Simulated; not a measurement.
# What r²SCAN and CCSD(T) cost for C4H8SSeSi

C4H8SSeSi (SMILES CC1=CC[SiH]([SeH])S1) has 15 atoms, and is taken here as neutral and with spin multiplicity 1. A run at the CCSD(T)/def2-SVP level (164 basis functions) finished in 51 s, on 4 threads of an Arm Neoverse V1.

Neighbour distances include: Si–Se 2.30 Å, Si–S 2.17 Å, C–S 1.81 Å, Si–C 1.90 Å. Single points, computed with an electronic-structure code. Hardware for each run: 4 threads of an Arm Neoverse V1.
- PBE0 (def2-SVPD, 236 functions; also forces): 9.3 s; energy −3245.19763 hartree, HOMO–LUMO gap 6.10 eV, dipole 2.28 D
- MP2 (def2-TZVPP, 368 functions; 23 frozen orbitals): 15 s; energy −3243.79613 hartree, correlation energy −1.22821 hartree
- CCSD(T) (def2-SVP, 164 functions; 23 frozen orbitals): 51 s; energy −3242.96708 hartree, correlation energy −1.10867 hartree

No ratio to PBE0/def2-SVPD is drawn for MP2/def2-TZVPP or CCSD(T)/def2-SVP, since the runs differ in settings.

Another geometry was used too. Neighbour distances include: Si–Se 2.29 Å, Si–S 2.15 Å, C–S 1.78 Å, Si–C 1.90 Å. Single point, run with an electronic-structure code. Settings: def2-SVP (164 functions); no search from other starts. r²SCAN-D4 took 3.3 s on 4 threads of an Arm Neoverse V1. Result: energy −3245.75478 hartree.

The CCSD(T)/def2-SVP run was launched with `dft run input.yaml --threads 4 --pin off --max-ram 7830MiB --events-out events.jsonl --progress --plain --runs-dir runs`.

Each time is the wall time of a single run on a host shared with other jobs, which makes it rough. The program was a development build of December 2026, and later builds may differ in speed. Unless noted, its times include a search for a lower state from other starts. Results belong to these settings; their convergence is not shown here.
